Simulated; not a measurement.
# How long does PBE0 take for AlN2H5BrF?

AlN2H5BrF has 10 atoms, and is taken here as neutral and with spin multiplicity 1. A geometry optimisation at the PBE0/def2-mTZVP level (130 basis functions) finished in 35 s, on 4 threads of an Arm Neoverse V2. Every run below took under a minute.

Neighbour distances at the start: Al–Br 2.38 Å, Al–N 1.76 Å, F–H 0.93 Å, N–H 1.01 Å. No bond of normal length joins AlN2H4Br and HF, which come within 2.75 Å. Geometry optimisation, computed with an electronic-structure code. Settings: def2-mTZVP (130 functions). PBE0 took 35 s on 4 threads of an Arm Neoverse V2. Result: energy −3028.53631 hartree, dipole 1.33 D.

Neighbour distances at the start: Al–Br 2.38 Å, Al–N 1.76 Å, F–H 0.91 Å, N–H 1.00 Å. No bond of normal length joins AlN2H4Br and HF, which come within 2.75 Å. Geometry optimisation, computed with an electronic-structure code. Settings: def2-SVP (117 functions). HF took 13 s on 2 threads of an Intel Xeon 6975P-C (Granite Rapids). Result: energy −3025.18976 hartree, dipole 2.36 D.

The PBE0/def2-mTZVP run was launched with `dft run input.yaml --threads 4 --pin off --max-ram 5120MiB --backend cpu --events-out ev --progress --plain --runs-dir out`.

Times are wall-clock times, each measured once on a host shared with other jobs, which makes it rough. The program was a development build of December 2026, and later builds may differ in speed. Unless noted, its times include a search for a lower state from other starts. Results belong to these settings; their convergence is not shown here.
